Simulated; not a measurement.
# GaAlH3Cl at 2 levels of theory: results, times and hardware

GaAlH3Cl has 6 atoms, and is taken here as neutral and with spin multiplicity 3, which need not be its ground state. A run at the PBE0/def2-TZVPD level (170 basis functions) took 10 s, on 1 thread of an Intel Xeon 6975P-C (Granite Rapids).

Neighbour distances: Ga–Cl 2.58 Å, Al–Cl 2.33 Å, Al–H 1.59 to 1.71 Å. Single point, run with an electronic-structure code. Settings: def2-TZVPD (170 functions); unrestricted. PBE0 took 10 s on 1 thread of an Intel Xeon 6975P-C (Granite Rapids). Result: energy −2628.72822 hartree.

Another geometry was used too. Neighbour distances: Ga–Cl 2.29 Å, Al–Cl 2.19 Å, Al–H 1.57 to 1.64 Å. Single point, run with an electronic-structure code. Settings: def2-SVP (83 functions); unrestricted; no search from other starts. r²SCAN-D4 took 6.6 s on 1 thread of an Intel Xeon 6975P-C (Granite Rapids). Result: energy −2628.65446 hartree.

The PBE0/def2-TZVPD run was launched with `dft run input.yaml --threads 1 --pin off --max-ram 2610MiB --events-out events.jsonl --progress --plain --runs-dir runs`.

Each time is the wall time of a single run on a host shared with other jobs, which makes it rough. The times of the program are those of a development build of December 2026. Unless noted, its times include a search for a lower state from other starts. The results hold for the settings shown, and need not be converged.
